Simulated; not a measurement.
# Timings for C5H5BrN2: r²SCAN, CCSD(T) and more

C5H5BrN2 (SMILES C=Cc1nc(Br)c[nH]1) has 13 atoms, and is taken here as neutral and with spin multiplicity 1. A run at the CCSD(T)/def2-SVP level (155 basis functions) needed 2.7 min, on 2 threads of an Intel Xeon at 2.5 GHz (Skylake/Cascade Lake).

Neighbour distances include: C–Br 1.88 Å, C–N 1.33 to 1.37 Å, C–C 1.34 to 1.45 Å, N–H 1.01 Å. Single points, run with an electronic-structure code. Each one ran with 2 threads of an Intel Xeon at 2.5 GHz (Skylake/Cascade Lake).
- MP2 (def2-TZVPP, 335 functions; 16 frozen orbitals): 61 s; energy −2875.11224 hartree, correlation energy −1.46841 hartree
- CCSD(T) (def2-SVP, 155 functions; 16 frozen orbitals): 2.7 min; energy −2874.28370 hartree, correlation energy −1.29199 hartree

No cost ratio is given, since the runs differ in settings.

Another geometry was used too. Neighbour distances include: C–Br 1.87 Å, C–N 1.32 to 1.37 Å, C–C 1.33 to 1.44 Å, N–H 1.01 Å. Single point, computed with an electronic-structure code. Settings: def2-SVP (155 functions); no search from other starts. r²SCAN-D4 took 7.2 s on 2 threads of an Intel Xeon at 2.5 GHz (Skylake/Cascade Lake). Result: energy −2876.46708 hartree, HOMO–LUMO gap 3.68 eV.

The CCSD(T)/def2-SVP run was launched with `dft run input.yaml --threads 2 --pin off --max-ram 5220MiB --events-out events.jsonl --progress --plain --runs-dir runs`.

Times are wall-clock times, each measured once on a shared host, where other jobs can slow it. The program was a development build of December 2026, and later builds may differ in speed. Unless noted, its times include a search for a lower state from other starts. Results belong to these settings; their convergence is not shown here.
